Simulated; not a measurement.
# What PBE and HSE06 cost for In16SO23

The system is a supercell of composition In16SO23 with a charge of −1 per cell. A run at the HSE06 level (40 atoms, 1×1×1 shifted k mesh) needed 5.7 min, on 8 threads of an Arm Neoverse N1, building on an earlier run. Every run below took under ten minutes.

Cell: 40 atoms, edges of 8.910 Å, angles of 109.5°, 13.61 Å³ per atom. Single points with forces, computed with an electronic-structure code. Settings: a 1×1×1 shifted k mesh; spin-polarised; total moment held. Each one ran with 8 threads of an Arm Neoverse N1.

| Method | Basis | Gap (eV) | Largest force (eV/Å) | Net moment (μB) | Wall time | Notes |
| --- | --- | --- | --- | --- | --- | --- |
| PBE | PAW (an earlier set), 550 eV | 0.09 | 0.027 | 1.00 | 25 s |  |
| r²SCAN | PAW (an earlier set), 500 eV | 0.12 | 0.163 | 1.00 | 33 s |  |
| HSE06 | PAW (an earlier set), 420 eV | 0.50 | 0.263 | 1.00 | 5.7 min | started from an earlier run; also populations, field gradients and analysis of states |

No ratio to PBE is drawn for r²SCAN or HSE06, since the runs differ in settings. At one k point in this cell, the results of HSE06 may be off.

The HSE06 run was launched with `dft run input.yaml --threads 8 --pin off --max-ram 19783MiB --backend cpu --events-out ev --progress --plain --runs-dir out`.

Each time is the wall time of a single run on a host shared with other jobs, which makes it rough. The times of the program are those of a development build of December 2026. With spin, its times can include a search for a lower state. Gaps lie between the cell's highest filled and lowest empty level on the k mesh. The 1×1×1 mesh is coarse, and a denser one would cost more. Results belong to these settings; their convergence is not shown here.
